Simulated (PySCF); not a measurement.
# Timings for C7H11N: WP04 and PBE0

C7H11N (SMILES C=NC12CCC(C1)C2) has 19 atoms, and is taken here as neutral and with spin multiplicity 1. An NMR calculation at the PBE0/pcSseg-1 level (191 basis functions) needed 27 s in PySCF, on 1 thread of an Arm Neoverse V1. Every run below took under a minute.

Neighbour distances: C–N 1.25 to 1.41 Å, C–C 1.53 to 1.55 Å, C–H 1.08 to 1.09 Å. NMR calculations, computed with PySCF 2.14.0 (with in-house routines). Settings: density fitting. Each one ran with 1 thread of an Arm Neoverse V1.
- PBE0 (pcSseg-1, 191 functions; continuum solvent, benzene): 27 s; mean C shielding 126.8 ppm, mean H shielding 28.96 ppm, HOMO–LUMO gap 6.83 eV
- WP04 (6-31G, 94 functions; also field gradients): 12 s; mean C shielding 132.8 ppm, mean H shielding 30.29 ppm, HOMO–LUMO gap 5.60 eV

No ratio is drawn from the two times, since the runs differ in settings.

Times are wall-clock times, each measured once on a host shared with other jobs, which makes it rough. Results belong to these settings; their convergence is not shown here.
